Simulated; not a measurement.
BPH6 at 2 levels of theory: results, times and hardware

BPH6 has 8 atoms, and is taken here as neutral and with spin multiplicity 1. A run at the r²SCAN-D4/def2-SVP level (62 basis functions) finished in 0.81 s, on 2 threads of an Arm Neoverse V1.

Neighbour distances: B–P 1.84 Å, P–H 1.38 Å, B–H 1.17 Å. No bond of normal length joins BPH4, H and H, which come within 0.79 Å. Single points, run with an electronic-structure code. Hardware for each run: 2 threads of an Arm Neoverse V1.

Method     Basis                    Energy (hartree)  Wall time  Notes
r²SCAN-D4  def2-SVP (62 functions)  −369.56035        0.81 s     no search from other starts
HF         STO-3G (20 functions)    −364.69790        0.06 s

No ratio is drawn from the two times, since the runs differ in settings.

The r²SCAN-D4/def2-SVP run was launched with:
    dft run input.yaml --threads 2 --pin off --max-ram 4350MiB --events-out events.jsonl --progress --plain --runs-dir runs

Each time is the wall time of a single run on a host shared with other jobs, which makes it rough. The times of the program are those of a development build of December 2026. Unless noted, its times include a search for a lower state from other starts. The results hold for the settings shown, and need not be converged.
